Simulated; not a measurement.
# The cost of calculations on C6H5BS

C6H5BS (SMILES Bc1ccsc1C#C) has 13 atoms, and is taken here as neutral and with spin multiplicity 1. A run at the CCSD(T)/def2-SVP level (141 basis functions) finished in 15 s, on 2 threads of an Intel Xeon 6975P-C (Granite Rapids). Every run below took under a minute.

Neighbour distances include: C–S 1.72 Å, C–C 1.21 to 1.43 Å, B–C 1.53 Å, C–H 1.07 to 1.09 Å. Single points, run with an electronic-structure code. Each one ran with 2 threads of an Intel Xeon 6975P-C (Granite Rapids).
- MP2 (def2-TZVPP, 329 functions; 12 frozen orbitals): 11 s; energy −653.54340 hartree, correlation energy −1.20087 hartree
- CCSD(T) (def2-SVP, 141 functions; 12 frozen orbitals): 15 s; energy −652.99730 hartree, correlation energy −1.07601 hartree

No ratio is drawn from the two times, since the runs differ in settings.

Another geometry was used too. Neighbour distances include: C–S 1.72 to 1.73 Å, C–C 1.20 to 1.43 Å, B–C 1.53 Å, C–H 1.05 to 1.08 Å. Single point, run with an electronic-structure code. Settings: def2-SVP (141 functions); no search from other starts. r²SCAN-D4 took 1.6 s on 2 threads of an Intel Xeon 6975P-C (Granite Rapids). Result: energy −654.09776 hartree, HOMO–LUMO gap 3.17 eV.

The CCSD(T)/def2-SVP run was launched with `dft run input.yaml --threads 2 --pin off --max-ram 5220MiB --events-out events.jsonl --progress --plain --runs-dir runs`.

Times are wall-clock times, each measured once on a shared host, where other jobs can slow it. The times of the program are those of a development build of December 2026. Unless noted, its times include a search for a lower state from other starts. The results hold for the settings shown, and need not be converged.
